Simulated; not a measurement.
# Timings for GaN2H: PBE, CCSDT(Q) and more

GaN2H has 4 atoms, and is taken here as neutral and with spin multiplicity 3, which need not be its ground state. A run at the CCSDT(Q)/cc-pVTZ level (117 basis functions) finished in 55 s, on one NVIDIA H100 GPU and 2 threads of an AMD EPYC 7R13 (Zen 3).

Neighbour distances: Ga–N 1.97 Å, N–N 1.12 Å, Ga–H 1.58 Å. Single points, computed with an electronic-structure code. Settings: unrestricted.

| Method | Basis | Energy (hartree) | Correlation energy (hartree) | Wall time | Hardware | Notes |
| --- | --- | --- | --- | --- | --- | --- |
| PBE | cc-pVTZ (117 functions) | −2034.55290 | – | 3.8 s | 1 × NVIDIA H100 + 2 threads, AMD EPYC 7R13 (Zen 3) |  |
| r²SCAN | cc-pVTZ (117 functions) | −2034.89865 | – | 4.1 s | 1 × NVIDIA H100 + 2 threads, AMD EPYC 7R13 (Zen 3) |  |
| HF | cc-pVTZ (117 functions) | −2032.75801 | – | 7.0 s | 1 thread, AMD EPYC 7R13 (Zen 3) |  |
| B3LYP | cc-pVTZ (117 functions) | −2035.01338 | – | 3.2 s | 1 × NVIDIA H100 + 2 threads, AMD EPYC 7R13 (Zen 3) |  |
| PBE0 | cc-pVTZ (117 functions) | −2034.58262 | – | 6.0 s | 1 × NVIDIA H100 + 2 threads, AMD EPYC 7R13 (Zen 3) |  |
| ωB97M-V | cc-pVTZ (117 functions) | −2034.82305 | – | 6.5 s | 1 × NVIDIA H100 + 2 threads, AMD EPYC 7R13 (Zen 3) |  |
| B2PLYP | cc-pVTZ (117 functions) | −2034.47008 | – | 4.7 s | 1 × NVIDIA H100 + 2 threads, AMD EPYC 7R13 (Zen 3) | 16 frozen orbitals |
| MP2 | cc-pVDZ (60 functions) | −2033.00132 | −0.34454 | 3.3 s | 1 thread, Arm Neoverse V2 | 16 frozen orbitals; also forces |
| RPA@PBE | cc-pVTZ (117 functions) | −2033.41438 | −0.70968 | 4.6 s | 1 × NVIDIA H100 + 2 threads, AMD EPYC 7R13 (Zen 3) | 16 frozen orbitals |
| CCSD(T) | cc-pVTZ (117 functions) | −2033.22128 | −0.46325 | 5.0 s | 1 × NVIDIA H100 + 2 threads, AMD EPYC 7R13 (Zen 3) | 16 frozen orbitals |
| CCSDT(Q) | cc-pVTZ (117 functions) | −2033.22408 | −0.46604 | 55 s | 1 × NVIDIA H100 + 2 threads, AMD EPYC 7R13 (Zen 3) | 16 frozen orbitals |

No ratio to PBE/cc-pVTZ is drawn for the higher levels, because of different hardware or settings or searches for a lower state. CCSDT(Q)/cc-pVTZ lies 2.80 millihartree below CCSD(T)/cc-pVTZ.

The CCSDT(Q)/cc-pVTZ run was launched with `dft run in.yaml --threads 2 --pin off --events-out ev --progress --plain --max-ram 24576MiB --backend cuda --devices 0, --max-vram 18GiB`.

Each time is the wall time of a single run on a host shared with other jobs, which makes it rough. Other jobs may have used the GPU too. The program was a development build of December 2026, and later builds may differ in speed. Unless noted, its times include a search for a lower state from other starts. Results belong to these settings; their convergence is not shown here.
